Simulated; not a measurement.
# ZrOF: results and run times by method

ZrOF has 3 atoms, and is taken here as neutral and with spin multiplicity 6, which need not be its ground state. A run at the CCSDT(Q)/def2-SVP level (59 basis functions) needed 2.3 min, on one NVIDIA H100 GPU and 2 threads of an AMD EPYC 7R13 (Zen 3).

Neighbour distances: Zr–F 1.91 Å, Zr–O 2.00 Å. Single points, run with an electronic-structure code. Settings: def2-SVP (59 functions); unrestricted; core potential.

| Method | Energy (hartree) | Correlation energy (hartree) | Dipole (D) | Wall time | Hardware | Notes |
| --- | --- | --- | --- | --- | --- | --- |
| PBE | −221.57582 | – | – | 20 s | 1 thread, AMD EPYC 7R13 (Zen 3) |  |
| B97M-V | −221.67053 | – | – | 76 s | 1 thread, AMD EPYC 7R13 (Zen 3) |  |
| r²SCAN | −221.68048 | – | 3.11 | 44 s | 1 thread, AMD EPYC 7R13 (Zen 3) | also forces |
| HF | −220.54658 | – | – | 4.4 s | 1 thread, AMD EPYC 7R13 (Zen 3) |  |
| B3LYP | −221.74077 | – | – | 8.0 s | 1 thread, AMD EPYC 7R13 (Zen 3) |  |
| PBE0 | −221.54459 | – | 4.19 | 10 s | 1 thread, AMD EPYC 7R13 (Zen 3) | also forces |
| ωB97M-V | −221.58840 | – | 4.80 | 31 s | 1 thread, AMD EPYC 7R13 (Zen 3) | also forces |
| B2PLYP | −221.42564 | – | – | 16 s | 1 thread, AMD EPYC 7R13 (Zen 3) | 6 frozen orbitals |
| RPA@PBE | −221.09958 | −0.65669 | – | 22 s | 1 thread, AMD EPYC 7R13 (Zen 3) | 6 frozen orbitals |
| CCSDT(Q) | −220.91497 | −0.36838 | – | 2.3 min | 1 × NVIDIA H100 + 2 threads, AMD EPYC 7R13 (Zen 3) | 6 frozen orbitals |

No ratio to PBE is drawn for the higher levels, because of different hardware or settings or searches for a lower state.

The CCSDT(Q) run was launched with `dft run in.yaml --threads 2 --pin off --events-out ev --progress --plain --max-ram 24576MiB --backend cuda --devices 0, --max-vram 18GiB`.

Times are wall-clock times, each measured once on a shared host, where other jobs can slow it. Other jobs may have used the GPU too. The program was a development build of December 2026, and later builds may differ in speed. Unless noted, its times include a search for a lower state from other starts. Results belong to these settings; their convergence is not shown here.
